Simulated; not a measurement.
CH7B2FSi: results and run times by method

CH7B2FSi (SMILES BCB[SiH2]F) has 12 atoms, and is taken here as neutral and with spin multiplicity 3, which need not be its ground state. A run at the CCSD(T)/def2-SVP level (109 basis functions) finished in 4.9 min, on 1 thread of an Arm Neoverse V1.

Neighbour distances include: Si–F 1.61 Å, B–Si 2.01 Å, B–C 1.55 to 1.56 Å, Si–H 1.49 Å. Single points, computed with an electronic-structure code.

Method       Basis                       Energy (hartree)  Correlation energy (hartree)  Wall time  Hardware                                                Notes
PBE          def2-SVP (109 functions)    −480.59527        –                             22 s       1 thread, Arm Neoverse V1                               unrestricted
SVWN5        def2-SVP (109 functions)    −478.21334        –                             13 s       1 thread, Arm Neoverse V1                               unrestricted
HF           def2-SVP (109 functions)    −479.33067        –                             9.0 s      1 thread, Arm Neoverse V1                               unrestricted
B3LYP        6-31G* (93 functions)       −481.23980        –                             22 s       1 thread, Arm Neoverse V1                               unrestricted
MP2          def2-SVP (109 functions)    −479.91300        −0.58232                      9.3 s      1 thread, Arm Neoverse V1                               9 frozen orbitals; unrestricted
RPA@ωB97X-V  ANO-RCC-VDZ (63 functions)  −480.67756        −0.47852                      83 s       1 thread, Intel Xeon at 2.5 GHz (Skylake/Cascade Lake)  9 frozen orbitals; restricted open-shell; scalar-relativistic
CCSD(T)      def2-SVP (109 functions)    −479.99193        −0.66125                      4.9 min    1 thread, Arm Neoverse V1                               9 frozen orbitals; unrestricted

No ratio to PBE/def2-SVP is drawn for the higher levels, because of different hardware or settings or searches for a lower state. MP2/def2-SVP gives 88 % of the correlation energy of CCSD(T)/def2-SVP.

The CCSD(T)/def2-SVP run was launched with:
    dft run run.yaml --threads 1 --pin off --max-ram 2610MiB --events-out events.jsonl --progress --plain --runs-dir runs

Times are wall-clock times, each measured once on a shared host, where other jobs can slow it. The program was a development build of December 2026, and later builds may differ in speed. Unless noted, its times include a search for a lower state from other starts. The results hold for the settings shown, and need not be converged.
